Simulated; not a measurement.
# The cost of calculations on GePNH2O

GePNH2O (SMILES N[P]1#[Ge][O]1) has 6 atoms, and is taken here as neutral and with spin multiplicity 1. A run at the r²SCAN-D4/def2-SVP level (88 basis functions) needed 1.5 s, on 2 threads of an Arm Neoverse V2. Every run below took under ten seconds.

Neighbour distances include: Ge–P 2.28 Å, Ge–O 1.79 Å, P–O 1.68 Å, P–N 1.75 Å. Single points, run with an electronic-structure code. Each one ran with 2 threads of an Arm Neoverse V2.
- r²SCAN-D4 (def2-SVP, 88 functions; no search from other starts): 1.5 s; energy −2548.97364 hartree
- HF (STO-3G, 39 functions): 0.16 s; energy −2517.37143 hartree

No cost ratio is given, since the runs differ in settings.

The r²SCAN-D4/def2-SVP run was launched with `dft run input.yaml --threads 2 --pin off --max-ram 4350MiB --events-out events.jsonl --progress --plain --runs-dir runs`.

Each time is the wall time of a single run on a shared host, where other jobs can slow it. The program was a development build of December 2026, and later builds may differ in speed. Unless noted, its times include a search for a lower state from other starts. The results hold for the settings shown, and need not be converged.
